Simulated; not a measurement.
# What PBE and r²SCAN cost for Mn3B2

The system is a crystal of composition Mn3B2. A run at the r²SCAN level (5 atoms, 12×12×10 k mesh) finished in 2.0 min, on 1 thread of an Intel Xeon 6975P-C (Granite Rapids). Every run below took under five minutes.

Cell: 5 atoms, space group Cmmm, edges of 5.547, 5.547 and 2.889 Å, angles of 90°, 90° and 149.5°, 9.03 Å³ per atom. Single points with forces, stress and populations, run with an electronic-structure code. Settings: a 12×12×10 k mesh; spin-polarised. Each run used 1 thread of an Intel Xeon 6975P-C (Granite Rapids).

| Method | Basis | Gap (eV) | Pressure (GPa) | Largest force (eV/Å) | Net moment (μB) | Wall time | Notes |
| --- | --- | --- | --- | --- | --- | --- | --- |
| PBE | PAW, 420 eV | none | 0.0 | 0.002 | 4.73 | 2.1 min | also bands on a path, DOS, Bader charges and fields on a grid |
| r²SCAN | PAW, 500 eV | none | 1.1 | 0.637 | 5.66 | 2.0 min |  |

No cost ratio is given, since the runs differ in settings.

The r²SCAN run was launched with `dft run input.yaml --threads 1 --pin off --max-ram 2560MiB --backend cpu --events-out ev --progress --plain --runs-dir out`.

Each time is the wall time of a single run on a host shared with other jobs, which makes it rough. The times of the program are those of a development build of December 2026. With spin, its times can include a search for a lower state. Some runs may not have reached the lowest state. Results belong to these settings; their convergence is not shown here.
